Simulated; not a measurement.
# Timings for VH2Cl2: PBE, PBE0 and more

VH2Cl2 has 5 atoms, and is taken here with a charge of +1 and with spin multiplicity 3, which need not be its ground state. A run at the PBE0-D4/def2-TZVP level (131 basis functions) took 6.0 s, on 4 threads of an Intel Xeon Platinum 8488C (Sapphire Rapids).

Neighbour distances: V–Cl 2.13 Å, V–H 1.62 Å. Single points, computed with an electronic-structure code. Settings: def2-TZVP (131 functions); unrestricted; no search from other starts. Each run used 4 threads of an Intel Xeon Platinum 8488C (Sapphire Rapids).
- PBE-D4 (started from an earlier run): 2.2 s; energy −1864.69416 hartree
- r²SCAN-D4 (started from an earlier run): 6.0 s; energy −1865.19164 hartree
- PBE0-D4: 6.0 s; energy −1864.74472 hartree

No ratio to PBE-D4 is drawn for r²SCAN-D4 or PBE0-D4, because of different settings or a start from an earlier run.

The PBE0-D4 run was launched with `dft run in.yaml --threads 4 --pin off --events-out ev --progress --plain --max-ram 3916MiB`.

Each time is the wall time of a single run on a host shared with other jobs, which makes it rough. The times of the program are those of a development build of December 2026. The results hold for the settings shown, and need not be converged.
